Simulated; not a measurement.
# CH6B2Si: results and run times by method

CH6B2Si (SMILES BC(B)=[SiH2]) has 10 atoms, and is taken here as neutral and with spin multiplicity 1. A run at the r²SCAN-D4/def2-SVP level (90 basis functions) needed 5.4 s, on 1 thread of an AMD EPYC (Zen 3).

Neighbour distances: Si–C 1.80 Å, B–C 1.53 Å, Si–H 1.47 Å, B–H 1.17 to 1.18 Å. Single points, run with an electronic-structure code. Each run used 1 thread of an AMD EPYC (Zen 3).

| Method | Basis | Energy (hartree) | Wall time | Notes |
| --- | --- | --- | --- | --- |
| r²SCAN-D4 | def2-SVP (90 functions) | −380.56838 | 5.4 s | no search from other starts |
| HF | STO-3G (30 functions) | −375.15242 | 0.95 s |  |

No cost ratio is given, since the runs differ in settings.

The r²SCAN-D4/def2-SVP run was launched with `dft run input.yaml --threads 1 --pin off --max-ram 2610MiB --events-out events.jsonl --progress --plain --runs-dir runs`.

Times are wall-clock times, each measured once on a shared host, where other jobs can slow it. The program was a development build of December 2026, and later builds may differ in speed. Unless noted, its times include a search for a lower state from other starts. The results hold for the settings shown, and need not be converged.
